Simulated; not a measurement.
# How long does RPA@PBE take for W2P2?

W2P2 has 4 atoms, and is taken here as neutral and with spin multiplicity 5, which need not be its ground state. A run at the RPA@PBE/def2-TZVP level (154 basis functions) finished in 7.5 s, on 4 threads of an Arm Neoverse V1, building on an earlier run. Every run below took under a minute.

Neighbour distances: W–W 2.29 Å, W–P 2.38 Å. Single points, run with an electronic-structure code. Settings: def2-TZVP (154 functions); unrestricted; no search from other starts; core potential; started from an earlier run. Each run used 4 threads of an Arm Neoverse V1.

| Method | Energy (hartree) | Correlation energy (hartree) | Wall time | Notes |
| --- | --- | --- | --- | --- |
| LDA | −814.12703 | – | 2.1 s |  |
| PBE-D4 | −816.62887 | – | 4.0 s |  |
| B97M-V | −816.63478 | – | 23 s |  |
| r²SCAN-D4 | −816.85516 | – | 13 s |  |
| HF | −814.16504 | – | 9.5 s |  |
| PBE0-D4 | −816.54825 | – | 11 s |  |
| r²SCAN0-D4 | −816.70690 | – | 35 s |  |
| B2PLYP | −816.32416 | – | 14 s | 10 frozen orbitals |
| MP2 | −815.16317 | −0.99812 | 6.0 s | 10 frozen orbitals |
| RPA@PBE | −815.56020 | −1.52250 | 7.5 s | 10 frozen orbitals |

No ratio to PBE-D4 is drawn for the higher levels, because of a start from an earlier run. ⟨S²⟩ of the unrestricted determinant reaches 7.24, against 6.00 for a pure spin state.

The RPA@PBE run was launched with `dft run in.yaml --threads 4 --pin off --events-out ev --progress --plain --max-ram 3916MiB`.

Times are wall-clock times, each measured once on a host shared with other jobs, which makes it rough. The times of the program are those of a development build of December 2026. Results belong to these settings; their convergence is not shown here.
